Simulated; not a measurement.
# Timings for Be2RhAu: PBE and r²SCAN

The system is a crystal of composition Be2RhAu. A relaxation of cell and atoms at the r²SCAN level (4 atoms, 14×14×14 k mesh) finished in 81 s, on 1 thread of an Arm Neoverse N1. Every run below took under five minutes.

Starting cell: 4 atoms, space group Fm-3m, edges of 4.017 Å, angles of 60°, 11.46 Å³ per atom. Relaxations of cell and atoms, run with an electronic-structure code. Settings: a 14×14×14 k mesh; no spin polarisation.
- PBE (plane waves to 420 eV with PAW): 20 s on 1 thread of an Arm Neoverse V2; relaxed volume 11.62 Å³/atom, no gap
- r²SCAN (plane waves to 500 eV with PAW): 81 s on 1 thread of an Arm Neoverse N1; relaxed volume 11.41 Å³/atom, no gap

No cost ratio is given, since the runs differ in hardware and settings.

The r²SCAN run was launched with `dft run input.yaml --threads 1 --pin off --max-ram 2560MiB --backend cpu --events-out ev --progress --plain --runs-dir out`.

Each time is the wall time of a single run on a shared host, where other jobs can slow it. The times of the program are those of a development build of December 2026. Results belong to these settings; their convergence is not shown here.
